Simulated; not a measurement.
# C5H6S: results and run times by method

C5H6S has 12 atoms, and is taken here with a charge of −1 and with spin multiplicity 2. A run at the RPA@HSE06/def2-SVP level (118 basis functions) finished in 14 s, on 4 threads of an Arm Neoverse V1. Every run below took under a minute.

Neighbour distances: C–S 1.72 to 1.73 Å, C–C 1.37 to 1.49 Å, C–H 1.09 to 1.10 Å. Single point, computed with an electronic-structure code. Settings: def2-SVPD (175 functions); unrestricted; no search from other starts. PBE0 took 4.5 s on 4 threads of an Arm Neoverse V1. Result: energy −591.65363 hartree.

Another geometry was used too. Neighbour distances: C–S 1.66 Å, C–C 1.35 to 1.55 Å, C–H 1.08 to 1.16 Å. The geometry need not be a minimum. Single point, computed with an electronic-structure code. Settings: def2-SVP (118 functions); unrestricted. RPA@HSE06 (10 frozen orbitals) took 14 s on 4 threads of an Arm Neoverse V1. Result: energy −591.13137 hartree, correlation energy −1.19852 hartree.

The RPA@HSE06/def2-SVP run was launched with `dft run in.yaml --threads 4 --pin off --events-out ev --progress --plain --max-ram 10444MiB`.

Times are wall-clock times, each measured once on a shared host, where other jobs can slow it. The program was a development build of December 2026, and later builds may differ in speed. Unless noted, its times include a search for a lower state from other starts. The results hold for the settings shown, and need not be converged.
